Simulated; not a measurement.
# The cost of calculations on AlSiNH3OCl

AlSiNH3OCl has 8 atoms, and is taken here as neutral and with spin multiplicity 3, which need not be its ground state. A run at the PBE0/def2-TZVPD level (236 basis functions) took 23 s, on 2 threads of an Arm Neoverse V2.

Neighbour distances include: Al–Cl 2.07 Å, Al–Si 2.46 Å, Si–O 1.69 Å, Al–O 1.74 Å. Single point, computed with an electronic-structure code. Settings: def2-TZVPD (236 functions); unrestricted. PBE0 took 23 s on 2 threads of an Arm Neoverse V2. Result: energy −1123.48590 hartree.

Another geometry was used too. Neighbour distances include: Al–Cl 2.00 Å, Al–Si 2.49 Å, Si–O 1.67 Å, Al–O 1.72 Å. Single point, run with an electronic-structure code. Settings: def2-SVP (97 functions); unrestricted; no search from other starts. r²SCAN-D4 took 4.8 s on 2 threads of an Arm Neoverse V2. Result: energy −1123.35350 hartree.

The PBE0/def2-TZVPD run was launched with `dft run input.yaml --threads 2 --pin off --max-ram 4350MiB --events-out events.jsonl --progress --plain --runs-dir runs`.

Each time is the wall time of a single run on a shared host, where other jobs can slow it. The times of the program are those of a development build of December 2026. Unless noted, its times include a search for a lower state from other starts. Results belong to these settings; their convergence is not shown here.
